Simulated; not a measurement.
# The cost of calculations on Na31WF32

The system is a supercell of composition Na31WF32 with a charge of +2 per cell. A run at the HSE06 level (64 atoms, 1×1×1 shifted k mesh) finished in 19 s, on one NVIDIA GB200 GPU and 8 threads of an Arm Neoverse V2.

Cell: 64 atoms, edges of 9.260 Å, angles of 90°, 12.41 Å³ per atom. Single point with forces, populations and analysis of states, run with an electronic-structure code. Settings: plane waves to 420 eV with PAW; a 1×1×1 shifted k mesh; spin-polarised; symmetry off. HSE06 took 19 s on one NVIDIA GB200 GPU and 8 threads of an Arm Neoverse V2. Result: gap 4.32 eV, largest force 0.033 eV/Å, net moment 3.00 μB.

Starting cell: 64 atoms, edges of 9.260 Å, angles of 90°, 12.41 Å³ per atom. Its atoms' positions may differ from those above. Relaxation of the atoms, computed with an electronic-structure code. Further output: populations. Settings: plane waves to 420 eV with PAW; a 1×1×1 shifted k mesh; spin-polarised; symmetry off. PBEsol took 5.3 s on one NVIDIA GB200 GPU and 8 threads of an Arm Neoverse V2. Result: gap 2.00 eV, net moment 3.00 μB.

The HSE06 run was launched with `dft run in.yaml --threads 8 --pin off --max-ram 118750MiB --runs-dir r --events-out ev --progress --plain --backend cuda --devices 0, --max-vram 170GiB`.

Times are wall-clock times, each measured once on a shared host, where other jobs can slow it. Other jobs may have used the GPU too. The times of the program are those of a development build of December 2026. With spin, its times can include a search for a lower state. Gaps lie between the cell's highest filled and lowest empty level on the k mesh. Results belong to these settings; their convergence is not shown here.
